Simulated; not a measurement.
# AlBH3 at 6 levels of theory: results, times and hardware

AlBH3 has 5 atoms, and is taken here as neutral and with spin multiplicity 2. A run at the CCSD(T)/def2-TZVPP level (115 basis functions) took 7.0 s, on 2 threads of an Arm Neoverse V2. Every run below took under ten seconds.

Neighbour distances: Al–B 2.09 Å, B–H 1.19 to 1.23 Å. Single points, run with an electronic-structure code. Settings: def2-TZVPP (115 functions); unrestricted. Each one ran with 2 threads of an Arm Neoverse V2.

| Method | Energy (hartree) | Correlation energy (hartree) | Wall time | Notes |
| --- | --- | --- | --- | --- |
| PBE-D4 | −268.84900 | – | 1.4 s |  |
| r²SCAN-D4 | −268.98223 | – | 3.1 s |  |
| B3LYP-D4 | −269.06724 | – | 1.4 s |  |
| PBE0-D4 | −268.87835 | – | 1.6 s |  |
| ωB97M-V | −268.98600 | – | 5.5 s |  |
| CCSD(T) | −268.51384 | −0.21555 | 7.0 s | 6 frozen orbitals |

No ratio to PBE-D4 is drawn for the higher levels, because of different settings or searches for a lower state.

The CCSD(T) run was launched with `dft run in.yaml --threads 2 --pin off --events-out ev --progress --plain --max-ram 4352MiB`.

Times are wall-clock times, each measured once on a host shared with other jobs, which makes it rough. The times of the program are those of a development build of December 2026. Unless noted, its times include a search for a lower state from other starts. Results belong to these settings; their convergence is not shown here.
